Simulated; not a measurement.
# What PBE and HSE06 cost for SiS2

The system is a crystal of composition SiS2. A run at the HSE06 level (6 atoms, 6×2×4 k mesh) took 8.1 min, on 1 thread of an Intel Xeon 6975P-C (Granite Rapids).

Cell: 6 atoms, space group Pmc2_1, edges of 3.385, 7.871 and 5.816 Å, angles of 90°, 25.83 Å³ per atom. Single points, computed with an electronic-structure code. Settings: no spin polarisation. Each run used 1 thread of an Intel Xeon 6975P-C (Granite Rapids).
- PBE (plane waves to 420 eV with PAW; 8×4×6 mesh; started from an earlier run; also bands on a path): 26 s; gap 1.84 eV
- r²SCAN (plane waves to 500 eV with PAW; 8×4×6 mesh; started from an earlier run; also analysis of states): 22 s; gap 2.28 eV
- HSE06 (plane waves to 420 eV with PAW; 6×2×4 mesh; also forces, stress, bands on a path, DOS, populations and fields on a grid): 8.1 min; gap 2.94 eV, pressure −1.8 GPa, largest force 0.391 eV/Å

No ratio to PBE is drawn for r²SCAN or HSE06, since the runs differ in settings.

The HSE06 run was launched with `dft run input.yaml --threads 1 --pin off --max-ram 2560MiB --backend cpu --events-out ev --progress --plain --runs-dir out`.

Each time is the wall time of a single run on a shared host, where other jobs can slow it. The times of the program are those of a development build of December 2026. Gaps are read on the k mesh, which can miss the band edges. Results belong to these settings; their convergence is not shown here.
